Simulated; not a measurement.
Timings for C24H8ClMnN8: PBE, HSE06 and more

C24H8ClMnN8 has 42 atoms, and is taken here as neutral and with spin multiplicity 5, which need not be its ground state. A run at the HSE06-D4/def2-SVP level (537 basis functions) finished in 9.0 s, on one NVIDIA H100 GPU and 2 threads of an AMD EPYC 7R13 (Zen 3), building on an earlier run.

Neighbour distances include: Mn–Cl 2.27 Å, Mn–N 2.04 Å, C–N 1.17 to 1.37 Å, C–C 1.36 to 1.44 Å. Single points, run with an electronic-structure code. Settings: unrestricted; no search from other starts. Each run used one NVIDIA H100 GPU and 2 threads of an AMD EPYC 7R13 (Zen 3).

Method     Basis                     Energy (hartree)  Dipole (D)  Wall time  Notes
BLYP-D4    def2-SVP (537 functions)  −2967.21178       –           6.0 s      density fitting; started from an earlier run
PBE-D4     def2-SVP (537 functions)  −2965.50002       –           6.5 s      density fitting; started from an earlier run
B97M-V     def2-SVP (537 functions)  −2967.02629       –           12 s       density fitting; started from an earlier run
r²SCAN-D4  def2-SVP (537 functions)  −2966.66555       3.45        12 s       density fitting; started from an earlier run; also forces
HF         6-31G (344 functions)     −2957.78904       –           18 s
B3LYP-D4   6-31G (344 functions)     −2968.31434       –           13 s
HSE06-D4   def2-SVP (537 functions)  −2965.47254       –           9.0 s      density fitting; started from an earlier run
PBE0-D4    def2-SVP (537 functions)  −2965.55685       3.67        11 s       density fitting; started from an earlier run; also forces

No ratio to PBE-D4/def2-SVP is drawn for the higher levels, because of different settings or a start from an earlier run. ⟨S²⟩ of the unrestricted determinant reaches 8.86, against 6.00 for a pure spin state.

The HSE06-D4/def2-SVP run was launched with:
    dft run in.yaml --threads 2 --pin off --events-out ev --progress --plain --max-ram 22528MiB --backend cuda --devices 0, --max-vram 18GiB

Times are wall-clock times, each measured once on a host shared with other jobs, which makes it rough. Other jobs may have used the GPU too. The times of the program are those of a development build of December 2026. The results hold for the settings shown, and need not be converged.
